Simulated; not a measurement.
# How long does HSE06 take for Al17N15?

The system is a supercell of composition Al17N15. A run at the HSE06 level (32 atoms, 1×1×1 shifted k mesh) took 53 s, on one NVIDIA H100 GPU and 2 threads of an AMD EPYC 7R13 (Zen 3), building on an earlier run.

Cell: 32 atoms, edges of 6.260, 6.260 and 10.036 Å, angles of 90°, 90° and 120°, 10.65 Å³ per atom. Single points with forces, computed with an electronic-structure code. Settings: a 1×1×1 shifted k mesh; spin-polarised; total moment held. Each run used one NVIDIA H100 GPU and 2 threads of an AMD EPYC 7R13 (Zen 3).
- LDA (plane waves to 420 eV with PAW): 27 s; gap 0.33 eV, largest force 0.116 eV/Å, net moment 2.00 μB
- PBE (plane waves to 550 eV with PAW): 17 s; gap 0.58 eV, largest force 0.029 eV/Å, net moment 2.00 μB
- r²SCAN (plane waves to 500 eV with PAW): 23 s; gap 0.99 eV, largest force 0.207 eV/Å, net moment 2.00 μB
- HSE06 (plane waves to 420 eV with PAW; started from an earlier run; also populations, field gradients and analysis of states): 53 s; gap 1.48 eV, largest force 0.173 eV/Å, net moment 2.00 μB

No ratio to PBE is drawn for r²SCAN or HSE06, since the runs differ in settings. The gap is 1.15 eV wider with HSE06 than with LDA. At one k point in this cell, the results of HSE06 may be off.

Times are wall-clock times, each measured once on a shared host, where other jobs can slow it. Other jobs may have used the GPU too. The times of the program are those of a development build of December 2026. With spin, its times can include a search for a lower state. Gaps lie between the cell's highest filled and lowest empty level on the k mesh. The 1×1×1 mesh is coarse, and a denser one would cost more. Results belong to these settings; their convergence is not shown here.
